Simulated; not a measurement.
CH4AlO2Sb: results and run times by method

CH4AlO2Sb (SMILES [AlH2][O][Sb]1[CH2][O]1) has 9 atoms, and is taken here as neutral and with spin multiplicity 1. A run at the CCSD(T)/def2-TZVPP level (241 basis functions) finished in 3.0 min, on 4 threads of an Arm Neoverse V2.

Neighbour distances include: Sb–O 1.94 to 2.02 Å, C–Sb 2.13 Å, Al–O 1.70 Å, C–O 1.40 Å. Single points, run with an electronic-structure code. Settings: core potential. Each run used 4 threads of an Arm Neoverse V2.

Method     Basis                       Energy (hartree)  Correlation energy (hartree)  HOMO–LUMO gap (eV)  Dipole (D)  Wall time  Notes
LDA        def2-TZVPP (241 functions)  −670.90369        –                             3.43                –           1.1 s
revPBE-D4  def2-TZVPP (241 functions)  −673.71921        –                             3.46                –           1.8 s
B97M-V     def2-TZVPP (241 functions)  −673.66644        –                             3.74                –           8.5 s
r²SCAN-D4  def2-TZVPP (241 functions)  −673.73701        –                             3.79                1.99        4.1 s      also forces
HSE06-D4   def2-TZVPP (241 functions)  −673.42988        –                             4.50                –           3.1 s
PBE0-D4    def2-TZVPP (241 functions)  −673.44696        –                             5.26                –           2.9 s
ωB97X-V    def2-TZVPP (241 functions)  −673.63752        –                             9.34                –           7.5 s
B2PLYP     def2-TZVPP (241 functions)  −673.30984        –                             –                   –           5.5 s      12 frozen orbitals
MP2        def2-QZVPP (443 functions)  −672.59619        −1.37063                      –                   –           17 s       12 frozen orbitals
RPA@PBE    def2-TZVPP (241 functions)  −672.75736        −1.62752                      –                   –           5.5 s      12 frozen orbitals
CCSD(T)    def2-TZVPP (241 functions)  −672.32814        −1.12305                      –                   –           3.0 min    12 frozen orbitals

On like hardware and at like settings, B2PLYP/def2-TZVPP took about 5.0 times as long as LDA/def2-TZVPP, RPA@PBE/def2-TZVPP about 5.0 times and CCSD(T)/def2-TZVPP about 160 times. No ratio to LDA/def2-TZVPP is drawn for r²SCAN-D4/def2-TZVPP or MP2/def2-QZVPP, since the runs differ in settings.

The CCSD(T)/def2-TZVPP run was launched with:
    dft run in.yaml --threads 4 --pin off --events-out ev --progress --plain --max-ram 10444MiB

Times are wall-clock times, each measured once on a shared host, where other jobs can slow it. The program was a development build of December 2026, and later builds may differ in speed. Unless noted, its times include a search for a lower state from other starts. The results hold for the settings shown, and need not be converged.
